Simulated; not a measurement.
# BH4O2F: results and run times by method

BH4O2F has 8 atoms, and is taken here as neutral and with spin multiplicity 1. A run at the CCSD(T)/def2-TZVPP level (180 basis functions) needed 55 s, on 2 threads of an Arm Neoverse V1. Every run below took under a minute.

Neighbour distances: B–F 1.33 Å, B–O 1.35 to 1.36 Å, O–H 0.96 Å, H–H 0.75 Å. No bond of normal length joins BH2O2F and H2, which come within 2.99 Å. Single points, run with an electronic-structure code. Hardware for each run: 2 threads of an Arm Neoverse V1.

| Method | Basis | Energy (hartree) | Correlation energy (hartree) | HOMO–LUMO gap (eV) | Wall time | Notes |
| --- | --- | --- | --- | --- | --- | --- |
| LDA | def2-TZVPP (180 functions) | −275.79774 | – | – | 0.90 s |  |
| PBE-D4 | def2-TZVPP (180 functions) | −277.51937 | – | – | 1.4 s |  |
| B97M-V | def2-TZVPP (180 functions) | −277.74675 | – | – | 7.5 s |  |
| r²SCAN-D4 | def2-TZVPP (180 functions) | −277.68830 | – | – | 2.9 s |  |
| HF | STO-3G (24 functions) | −272.52847 | – | – | 0.10 s |  |
| B3LYP-D4 | def2-TZVPP (180 functions) | −277.83631 | – | – | 2.1 s |  |
| PBE0-D4 | def2-TZVPP (180 functions) | −277.52660 | – | 10.26 | 1.9 s |  |
| ωB97M-V | def2-TZVPP (180 functions) | −277.73293 | – | – | 6.5 s |  |
| B2PLYP | def2-TZVPP (180 functions) | −277.64724 | – | – | 3.6 s | 4 frozen orbitals |
| MP2 | def2-QZVPP (348 functions) | −277.39554 | −0.92432 | – | 13 s | 4 frozen orbitals |
| RPA@PBE | def2-TZVPP (180 functions) | −277.72771 | −1.31499 | – | 3.7 s | 4 frozen orbitals |
| CCSD(T) | def2-TZVPP (180 functions) | −277.35200 | −0.89423 | – | 55 s | 4 frozen orbitals |

At the same numerical settings on the same kind of machine, B2PLYP/def2-TZVPP took about 2.5 times as long as PBE-D4/def2-TZVPP, RPA@PBE/def2-TZVPP about 2.6 times and CCSD(T)/def2-TZVPP about 38 times. No ratio to PBE-D4/def2-TZVPP is drawn for MP2/def2-QZVPP, since the runs differ in settings.

The CCSD(T)/def2-TZVPP run was launched with `dft run in.yaml --threads 2 --pin off --events-out ev --progress --plain --max-ram 4352MiB`.

Times are wall-clock times, each measured once on a host shared with other jobs, which makes it rough. The times of the program are those of a development build of December 2026. Unless noted, its times include a search for a lower state from other starts. Results belong to these settings; their convergence is not shown here.
